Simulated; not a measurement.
# Timings for Zn32NS32: r²SCAN and HSE06

The system is a supercell of composition Zn32NS32. A run at the HSE06 level (65 atoms, 1×1×1 shifted k mesh) needed 81 s, on one NVIDIA GB300 GPU and 8 threads of an Arm Neoverse V2. Every run below took under five minutes.

Cell: 65 atoms, edges of 10.713 Å, angles of 90°, 18.91 Å³ per atom. Single points with forces, populations and analysis of states, computed with an electronic-structure code. Settings: a 1×1×1 shifted k mesh; spin-polarised; symmetry off; total moment held. Each one ran with one NVIDIA GB300 GPU and 8 threads of an Arm Neoverse V2.

| Method | Basis | Gap (eV) | Largest force (eV/Å) | Net moment (μB) | Wall time |
| --- | --- | --- | --- | --- | --- |
| r²SCAN | PAW, 500 eV | 0.97 | 0.128 | 1.00 | 10 s |
| HSE06 | PAW, 420 eV | 1.86 | 0.286 | 1.00 | 81 s |

No ratio is drawn from the two times, since the runs differ in settings.

The HSE06 run was launched with `dft run in.yaml --threads 8 --pin off --max-ram 118750MiB --runs-dir r --events-out ev --progress --plain --backend cuda --devices 0,`.

Times are wall-clock times, each measured once on a host shared with other jobs, which makes it rough. Other jobs may have used the GPU too. The program was a development build of December 2026, and later builds may differ in speed. With spin, its times can include a search for a lower state. Gaps lie between the cell's highest filled and lowest empty level on the k mesh. The results hold for the settings shown, and need not be converged.
